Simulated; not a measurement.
# How long does HSE06 take for Mg2Zn46O48?

The system is a supercell of composition Mg2Zn46O48. A run at the HSE06 level (96 atoms, 1×1×1 shifted k mesh) needed 55 s, on one NVIDIA GB300 GPU and 8 threads of an Arm Neoverse V2.

Cell: 96 atoms, edges of 9.690, 11.189 and 10.429 Å, angles of 90°, 11.78 Å³ per atom. Single point with forces, populations and analysis of states, run with an electronic-structure code. Settings: plane waves to 420 eV with PAW; a 1×1×1 shifted k mesh; no spin polarisation; symmetry off. HSE06 took 55 s on one NVIDIA GB300 GPU and 8 threads of an Arm Neoverse V2. Result: gap 3.56 eV, largest force 0.160 eV/Å.

Starting cell: 96 atoms, edges of 9.690, 11.189 and 10.429 Å, angles of 90°, 11.78 Å³ per atom. Its atoms' positions may differ from those above. Relaxation of the atoms, run with an electronic-structure code. Further output: populations. Settings: plane waves to 420 eV with PAW; a 1×1×1 shifted k mesh; no spin polarisation; symmetry off. PBEsol took 6.9 s on one NVIDIA GB300 GPU and 8 threads of an Arm Neoverse V2. Result: gap 1.82 eV.

The HSE06 run was launched with `dft run in.yaml --threads 8 --pin off --max-ram 118750MiB --runs-dir r --events-out ev --progress --plain --backend cuda --devices 0,`.

Times are wall-clock times, each measured once on a shared host, where other jobs can slow it. Other jobs may have used the GPU too. The times of the program are those of a development build of December 2026. Gaps lie between the cell's highest filled and lowest empty level on the k mesh. Results belong to these settings; their convergence is not shown here.
